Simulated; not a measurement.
# C5H7: results and run times by method

C5H7 has 12 atoms, and is taken here as neutral and with spin multiplicity 2. A run at the CCSD(T)/def2-TZVP level (197 basis functions) took 7.2 min, on 4 threads of an Arm Neoverse V2, building on an earlier run.

Neighbour distances: C–C 1.34 to 1.51 Å, C–H 1.09 to 1.11 Å. Single points, run with an electronic-structure code. Settings: def2-TZVP (197 functions); unrestricted; no search from other starts; started from an earlier run. Hardware for each run: 4 threads of an Arm Neoverse V2.

| Method | Energy (hartree) | Correlation energy (hartree) | Dipole (D) | Wall time | Notes |
| --- | --- | --- | --- | --- | --- |
| PBE-D4 | −194.47330 | – | 0.05 | 2.7 s | also forces |
| r²SCAN-D4 | −194.61631 | – | – | 4.4 s |  |
| BHLYP-D4 | −194.61868 | – | – | 3.3 s |  |
| PBE0-D4 | −194.50163 | – | – | 3.1 s |  |
| ωB97X-V | −194.67603 | – | – | 7.5 s |  |
| RPA@PBE | −194.66125 | −1.28977 | – | 3.9 s | 5 frozen orbitals |
| CCSD(T) | −194.27753 | −0.85852 | – | 7.2 min | 5 frozen orbitals |

No ratio to PBE-D4 is drawn for the higher levels, since the runs differ in settings.

The CCSD(T) run was launched with `dft run in.yaml --threads 4 --pin off --events-out ev --progress --plain --max-ram 4787MiB`.

Times are wall-clock times, each measured once on a host shared with other jobs, which makes it rough. The times of the program are those of a development build of December 2026. The results hold for the settings shown, and need not be converged.
